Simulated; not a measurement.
How long does CCSDT(Q) take for CH3Pt?

CH3Pt has 5 atoms, and is taken here with a charge of +1 and with spin multiplicity 3, which need not be its ground state. A run at the CCSDT(Q)/def2-SVP level (61 basis functions) took 47 s, on one NVIDIA H100 GPU and 2 threads of an AMD EPYC 7R13 (Zen 3).

Neighbour distances: Pt–C 1.98 Å, C–H 1.09 Å. Single points, run with an electronic-structure code. Settings: def2-SVP (61 functions); unrestricted; core potential.

Method    Energy (hartree)  Correlation energy (hartree)  Wall time  Hardware                                            Notes
PBE       −158.81851        –                             25 s       1 thread, AMD EPYC 7R13 (Zen 3)
r²SCAN    −158.86350        –                             82 s       1 thread, AMD EPYC 7R13 (Zen 3)                     also forces
HF        −157.69548        –                             4.1 s      1 thread, AMD EPYC 7R13 (Zen 3)
B3LYP     −158.88223        –                             19 s       1 thread, AMD EPYC 7R13 (Zen 3)
HSE06     −158.77777        –                             13 s       1 thread, AMD EPYC 7R13 (Zen 3)
ωB97M-V   −158.71212        –                             1.8 min    1 thread, AMD EPYC 7R13 (Zen 3)                     also forces
B2PLYP    −158.54635        –                             50 s       1 thread, AMD EPYC 7R13 (Zen 3)                     5 frozen orbitals
RPA@PBE   −158.21936        −0.55731                      24 s       1 thread, AMD EPYC 7R13 (Zen 3)                     5 frozen orbitals
CCSD(T)   −158.06192        −0.36643                      70 s       1 thread, AMD EPYC 7R13 (Zen 3)                     5 frozen orbitals; also forces
CCSDT(Q)  −158.06302        −0.36754                      47 s       1 × NVIDIA H100 + 2 threads, AMD EPYC 7R13 (Zen 3)  5 frozen orbitals

No ratio to PBE is drawn for the higher levels, because of different hardware or settings or searches for a lower state. CCSDT(Q) lies 1.10 millihartree below CCSD(T).

The CCSDT(Q) run was launched with:
    dft run in.yaml --threads 2 --pin off --events-out ev --progress --plain --max-ram 24576MiB --backend cuda --devices 0, --max-vram 18GiB

Each time is the wall time of a single run on a shared host, where other jobs can slow it. Other jobs may have used the GPU too. The program was a development build of December 2026, and later builds may differ in speed. Unless noted, its times include a search for a lower state from other starts. Results belong to these settings; their convergence is not shown here.
